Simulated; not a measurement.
K2Sn2O3 at 3 levels of theory: results, times and hardware

The system is a crystal of composition K2Sn2O3. A run at the r²SCAN level (14 atoms, 4×4×4 k mesh) finished in 54 s, on 1 thread of an Arm Neoverse V2. Every run below took under a minute.

Cell: 14 atoms, space group I2_13, edges of 7.237 Å, angles of 109.5°, 20.84 Å³ per atom. Single points with forces and stress, run with an electronic-structure code. Settings: a 4×4×4 k mesh; no spin polarisation. Hardware for each run: 1 thread of an Arm Neoverse V2.

Method  Basis        Gap (eV)  Pressure (GPa)  Largest force (eV/Å)  Wall time  Notes
LDA     PAW, 420 eV  1.21      −2.7            0.337                 25 s       also populations and field gradients
PBE     PAW, 420 eV  1.27      2.5             0.355                 13 s
r²SCAN  PAW, 500 eV  1.53      −0.3            0.144                 54 s       also populations and field gradients

No ratio to PBE is drawn for r²SCAN, since the runs differ in settings.

The r²SCAN run was launched with:
    dft run input.yaml --threads 1 --pin off --max-ram 2560MiB --backend cpu --events-out ev --progress --plain --runs-dir out

Times are wall-clock times, each measured once on a shared host, where other jobs can slow it. The program was a development build of December 2026, and later builds may differ in speed. Gaps are read on the k mesh, which can miss the band edges. The results hold for the settings shown, and need not be converged.
